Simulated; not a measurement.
# Cs2F2 at 4 levels of theory: results, times and hardware

Cs2F2 has 4 atoms, and is taken here with a charge of −1 and with spin multiplicity 2. A run at the PBE-QIDH/def2-mTZVP level (96 basis functions) took 2.9 s, on 4 threads of an Arm Neoverse V2. Every run below took under a minute.

Neighbour distances: Cs–Cs 4.08 Å, Cs–F 2.62 Å. Single points, run with an electronic-structure code. Settings: unrestricted; core potential. Hardware for each run: 4 threads of an Arm Neoverse V2.

| Method | Basis | Energy (hartree) | Wall time | Notes |
| --- | --- | --- | --- | --- |
| PBE-D4 | def2-TZVPD (144 functions) | −240.09341 | 3.5 s | no search from other starts; started from an earlier run |
| r²SCAN-D4 | def2-TZVPD (144 functions) | −240.20010 | 7.0 s | no search from other starts; started from an earlier run |
| PBE0-D4 | def2-TZVPD (144 functions) | −240.06755 | 11 s |  |
| PBE-QIDH | def2-mTZVP (96 functions) | −239.86891 | 2.9 s | 2 frozen orbitals; no search from other starts |

No ratio to PBE-D4/def2-TZVPD is drawn for r²SCAN-D4/def2-TZVPD, PBE0-D4/def2-TZVPD or PBE-QIDH/def2-mTZVP, because of different settings or a start from an earlier run. The highest filled level lies above zero in at least one run, where the extra charge is then held only by the finite basis.

The PBE-QIDH/def2-mTZVP run was launched with `dft run in.yaml --threads 4 --pin off --events-out ev --progress --plain --max-ram 3916MiB`.

Times are wall-clock times, each measured once on a shared host, where other jobs can slow it. The times of the program are those of a development build of December 2026. Unless noted, its times include a search for a lower state from other starts. Results belong to these settings; their convergence is not shown here.
